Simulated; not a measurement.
# The cost of calculations on C4Na

C4Na has 5 atoms, and is taken here with a charge of +1 and with spin multiplicity 1. A run at the PBE0-D4/def2-TZVP level (156 basis functions) took 0.60 s, on 4 threads of an AMD EPYC 9R45 (Zen 5), building on an earlier run. Every run below took under ten seconds.

Neighbour distances: Na–C 2.74 Å, C–C 1.27 Å. Single points, run with an electronic-structure code. Settings: def2-TZVP (156 functions); no search from other starts; started from an earlier run. Each one ran with 4 threads of an AMD EPYC 9R45 (Zen 5).

| Method | Energy (hartree) | HOMO–LUMO gap (eV) | Wall time |
| --- | --- | --- | --- |
| LDA | −311.66628 | – | 0.75 s |
| BLYP-D4 | −313.93997 | 0.01 | 1.2 s |
| r²SCAN-D4 | −313.81506 | 0.31 | 0.85 s |
| PBE0-D4 | −313.62856 | 2.41 | 0.60 s |

No ratio to LDA is drawn for r²SCAN-D4 or PBE0-D4, because of a start from an earlier run.

The PBE0-D4 run was launched with `dft run in.yaml --threads 4 --pin off --events-out ev --progress --plain --max-ram 3916MiB`.

Times are wall-clock times, each measured once on a shared host, where other jobs can slow it. The times of the program are those of a development build of December 2026. Results belong to these settings; their convergence is not shown here.
